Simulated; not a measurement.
The cost of calculations on In7O

The system is a crystal of composition In7O. A run at the r²SCAN level (8 atoms, 12×12×2 k mesh) needed 84 s, on 1 thread of an Intel Xeon at 2.5 GHz (Skylake/Cascade Lake). Every run below took under five minutes.

Cell: 8 atoms, space group P-3m1, edges of 3.349, 3.349 and 20.299 Å, angles of 90°, 90° and 120°, 24.65 Å³ per atom. Single points with forces and stress, run with an electronic-structure code. Settings: no spin polarisation. Each run used 1 thread of an Intel Xeon at 2.5 GHz (Skylake/Cascade Lake).

Method  Basis        k mesh   Gap (eV)  Pressure (GPa)  Largest force (eV/Å)  Wall time
PBE     PAW, 420 eV  6×6×1    none      −0.1            0.123                 8.0 s
r²SCAN  PAW, 500 eV  12×12×2  none      −2.0            0.215                 84 s

No cost ratio is given, since the runs differ in settings.

The r²SCAN run was launched with:
    dft run input.yaml --threads 1 --pin off --max-ram 2560MiB --backend cpu --events-out ev --progress --plain --runs-dir out

Times are wall-clock times, each measured once on a host shared with other jobs, which makes it rough. The program was a development build of December 2026, and later builds may differ in speed. Results belong to these settings; their convergence is not shown here.
